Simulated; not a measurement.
# Timings for Cd4Zn4Se8: r²SCAN and HSE06

The system is an interface cell of composition Cd4Zn4Se8. A run at the HSE06 level (16 atoms, 4×4×1 k mesh) needed 23 s, on one NVIDIA H100 GPU and 4 threads of an AMD EPYC 7R13 (Zen 3). Every run below took under a minute.

Cell: 16 atoms, edges of 3.983, 3.983 and 24.638 Å, angles of 90°. Single points with forces, populations and analysis of states, run with an electronic-structure code. Settings: a 4×4×1 k mesh; no spin polarisation. Hardware for each run: one NVIDIA H100 GPU and 4 threads of an AMD EPYC 7R13 (Zen 3).
- r²SCAN (plane waves to 500 eV with PAW): 3.9 s; gap 1.26 eV, largest force 0.057 eV/Å
- HSE06 (plane waves to 420 eV with PAW): 23 s; gap 1.75 eV, largest force 0.062 eV/Å

No ratio is drawn from the two times, since the runs differ in settings.

The HSE06 run was launched with `dft run in.yaml --threads 4 --pin off --max-ram 42750MiB --runs-dir r --events-out ev --progress --plain --backend cuda --devices 0, --max-vram 37GiB`.

Times are wall-clock times, each measured once on a host shared with other jobs, which makes it rough. Other jobs may have used the GPU too. The times of the program are those of a development build of December 2026. Gaps lie between the cell's highest filled and lowest empty level on the k mesh. The results hold for the settings shown, and need not be converged.
